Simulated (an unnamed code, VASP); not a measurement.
# Timings for BN: PBE, G₀W₀+BSE@PBE and more

The system is a crystal of composition BN. A run at the G₀W₀+BSE@PBE level (2 atoms, 8×8×8 k mesh) took 6.8 min in VASP, with 4 MPI ranks on an AMD EPYC 9R45 (Zen 5).

Cell: 2 atoms, space group F-43m, edges of 2.564 Å, angles of 60°, 5.96 Å³ per atom. Single points, run with VASP 6.6.1. Settings: no spin polarisation.

| Method | Basis | k mesh | Gap (eV) | Lowest direct exciton (eV) | Pressure (GPa) | Correlation energy (eV/atom) | Wall time | Hardware | Notes |
| --- | --- | --- | --- | --- | --- | --- | --- | --- | --- |
| PBE | PAW (B, N), 520 eV | 8×8×8 | 4.45 | – | −0.2 | – | 2.6 s | 1 MPI rank, AMD EPYC 9R45 (Zen 5) |  |
| r²SCAN | PAW (B, N), 520 eV | 8×8×8 | 4.96 | – | −4.1 | – | 20 s | 1 MPI rank, Intel Xeon Platinum 8259CL (Cascade Lake) |  |
| HF | PAW (B, N), 520 eV | 7×7×7 | – | – | −8.8 | – | 10 min | 1 MPI rank, Intel Xeon Platinum 8375C (Ice Lake) | PRECFOCK = Fast; also bands on a path |
| B3LYP | PAW (B, N), 460 eV | 8×8×8 | 6.53 | – | – | – | 6.5 min | 2 MPI ranks, AMD EPYC 9R45 (Zen 5) | PRECFOCK = Fast; also bands on a path |
| HSE06 | PAW (B, N), 520 eV | 8×8×8 | 5.76 | – | −9.1 | – | 9.0 min | 1 MPI rank, AMD EPYC 9R45 (Zen 5) |  |
| HSE06 | PAW (B, N), 520 eV | 9×9×9 | 5.93 | – | −9.1 | – | 9.8 min | 1 MPI rank, Intel Xeon (Emerald Rapids) |  |
| PBE0 | PAW (B, N), 520 eV | 8×8×8 | 6.54 | – | −9.1 | – | 7.7 min | 1 MPI rank, AMD EPYC 9R45 (Zen 5) |  |
| RPA@PBE | PAW (B_GW, N_GW), 500 eV | 3×3×3 | – | – | – | −6.656 | 39 s | 4 MPI ranks, Intel Xeon Platinum 8259CL (Cascade Lake) | response to 333 eV, extrapolated; PRECFOCK = Fast |
| G₀W₀@HSE06 | PAW (B_GW, N_GW), 500 eV | 4×4×4 | 6.51 | – | – | – | 33 s | 4 MPI ranks, Intel Xeon Platinum 8124M (Skylake/Cascade Lake) | 80 bands; screening to 200 eV; PRECFOCK = Fast |
| G₀W₀@PBE | PAW (B_GW, N_GW), 500 eV | 8×8×8 | 6.04 | – | – | – | 11 min | 1 MPI rank, AMD EPYC (Zen 4) | 92 bands; screening to 200 eV; PRECFOCK = Fast |
| G₀W₀@r²SCAN | PAW (B_GW, N_GW), 500 eV | 4×4×4 | 6.18 | – | – | – | 14 s | 4 MPI ranks, Intel Xeon Platinum 8124M (Skylake/Cascade Lake) | 80 bands; screening to 200 eV; PRECFOCK = Fast |
| G₀W₀+BSE@PBE | PAW (B_GW, N_GW), 420 eV | 8×8×8 | 5.97 | 10.34 | – | – | 6.8 min | 4 MPI ranks, AMD EPYC 9R45 (Zen 5) | 104 bands; screening to 160 eV; BSE over 4 filled and 8 empty bands; PRECFOCK = Fast in GW |

No ratio to PBE is drawn for the higher levels, because of different hardware or settings or a very short run. From PBE to HSE06 (8×8×8 mesh) the gap goes from 4.45 to 5.76 eV. The 6.51 eV of G₀W₀@HSE06 is a quasiparticle gap; its starting point has 5.82 eV. The exciton of G₀W₀+BSE@PBE is to be compared with that run's direct quasiparticle gap of 10.90 eV. The times of r²SCAN, HF, B3LYP, HSE06 (8×8×8 mesh), HSE06 (9×9×9 mesh) and PBE0 include a first step with PBE, which took 3.4 s, 7.6 s, 2.0 s, 2.5 s, 3.0 s and 2.2 s. Of the 6.8 min for G₀W₀+BSE@PBE, the GW step itself took 2.8 min and the BSE step took 3.9 min. A busy host probably lengthened the run of HF.

The starting cell is the same as above. Relaxations of cell and atoms, run with the unnamed code. Settings: no spin polarisation.

| Method | Basis | k mesh | Relaxed volume (Å³/atom) | Gap (eV) | Hardware | Notes |
| --- | --- | --- | --- | --- | --- | --- |
| PBE | all-electron LAPW | 13×13×13 | 5.95 | 4.53 | 1 thread, Arm Neoverse V2 |  |
| r²SCAN | PAW, 500 eV | 13×13×13 | 5.88 | 5.08 | 2 threads, Arm Neoverse V2 |  |
| HF | PAW, 420 eV | 7×7×7 | 5.83 | 14.09 | 2 threads, Intel Xeon at 2.7 GHz |  |
| PBE0 | PAW, 420 eV | 7×7×7 | 5.82 | 6.85 | 2 threads, Intel Xeon at 2.7 GHz | also fields on a grid |

No ratio to PBE is drawn for r²SCAN or PBE0, since the runs differ in hardware and settings.

Another cell: 2 atoms, space group R3m, edges of 3.669 Å, angles of 39.9°, 9.14 Å³ per atom. Single points, computed with VASP 6.6.1. Settings: no spin polarisation.

| Method | Basis | k mesh | Gap (eV) | Wall time | Hardware | Notes |
| --- | --- | --- | --- | --- | --- | --- |
| PBE | PAW (B, N), 520 eV | 10×10×10 | 4.25 | 26 s | 2 MPI ranks, AMD EPYC 7R43 (Zen 3) | also forces and bands on a path |
| QSGW@PBE | PAW (B_GW, N_GW), 500 eV | 4×4×4 | 7.69 | 3.2 min | 4 MPI ranks, Intel Xeon 6975P-C (Granite Rapids) | 120 bands; screening to 200 eV; 5 iterations; PRECFOCK = Fast |
| evGW₀@PBE | PAW (B_GW, N_GW), 500 eV | 6×6×6 | 6.23 | 14 min | 4 MPI ranks, Intel Xeon Platinum 8259CL (Cascade Lake) | 121 bands; screening to 200 eV; 4 iterations; PRECFOCK = Fast |

No ratio to PBE is drawn for QSGW@PBE or evGW₀@PBE, since the runs differ in hardware and settings. The 7.69 eV of QSGW@PBE is a quasiparticle gap; its starting point has 4.84 eV. Of the 14 min for evGW₀@PBE, the GW step itself took 14 min.

The cell is the same as just above. Single points, run with the unnamed code. Settings: an 8×8×8 k mesh; no spin polarisation.

| Method | Basis | Gap (eV) | Pressure (GPa) | Largest force (eV/Å) | Hardware | Notes |
| --- | --- | --- | --- | --- | --- | --- |
| PBE | PAW with unfrozen cores, 580 eV | 4.29 | 3.5 | 0.003 | 1 thread, AMD EPYC 7B13 (Zen 3) | also forces, stress and fields on a grid |
| PBE0 | PAW, 420 eV | 6.32 | −1.4 | 0.007 | 1 × NVIDIA H100 + 2 threads, AMD EPYC 7R13 (Zen 3) | also forces, stress and bands on a path |
| G₀W₀@PBEsol | PAW, 420 eV | 5.93 | – | – | 1 × NVIDIA H100 + 2 threads, AMD EPYC 7R13 (Zen 3) | 135 empty bands; screening to 220 eV; contour deformation |

No ratio to PBE is drawn for PBE0 or G₀W₀@PBEsol, since the runs differ in hardware and settings. The 5.93 eV of G₀W₀@PBEsol is a quasiparticle gap; its starting point has 4.20 eV.

Each step of the G₀W₀+BSE@PBE run was launched with `mpirun -np 4 vasp_std > vasp.out`.

Each time is the wall time of a single run on a host shared with other jobs, which makes it rough. Gaps are read on the k mesh, which can miss the band edges. The 3×3×3 and 4×4×4 meshes are coarse, and a denser one would cost more. The results hold for the settings shown, and need not be converged.
